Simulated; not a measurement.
Timings for TiAsTe: PBE, HSE06 and more

The system is a crystal of composition TiAsTe. A run at the HSE06 level (6 atoms, 4×4×4 k mesh) took 68 s, on 4 threads of an Arm Neoverse V2.

Cell: 6 atoms, space group Immm, edges of 7.178 Å, angles of 151°, 137° and 52.7°, 20.29 Å³ per atom. Single points with forces and stress, run with an electronic-structure code. Settings: no spin polarisation. Each run used 4 threads of an Arm Neoverse V2.

Method  Basis        k mesh  Gap (eV)  Pressure (GPa)  Largest force (eV/Å)  Wall time  Notes
PBE     PAW, 420 eV  8×8×8   none      0.8             0.108                 8.5 s      also bands on a path
r²SCAN  PAW, 500 eV  8×8×8   none      0.0             0.003                 20 s       also bands on a path
HSE06   PAW, 420 eV  4×4×4   none      −2.6            0.371                 68 s

No ratio to PBE is drawn for r²SCAN or HSE06, since the runs differ in settings.

Starting cell: 6 atoms, space group Immm, edges of 7.142 Å, angles of 151°, 136.9° and 52.8°, 20.00 Å³ per atom. Relaxations of cell and atoms, computed with an electronic-structure code. Settings: a 6×6×6 k mesh; no spin polarisation. Hardware for each run: 2 threads of an Intel Xeon Platinum 8259CL (Cascade Lake).

Method  Basis                         Relaxed volume (Å³/atom)  Gap (eV)  Wall time
PBE     PAW (an earlier set), 420 eV  20.52                     none      70 s
r²SCAN  PAW (an earlier set), 500 eV  20.31                     none      2.3 min

No cost ratio is given, since the runs differ in settings.

The HSE06 run was launched with:
    dft run input.yaml --threads 4 --pin off --max-ram 4608MiB --backend cpu --events-out ev --progress --plain --runs-dir out

Each time is the wall time of a single run on a shared host, where other jobs can slow it. The times of the program are those of a development build of December 2026. The 4×4×4 mesh is coarse, and a denser one would cost more. Results belong to these settings; their convergence is not shown here.
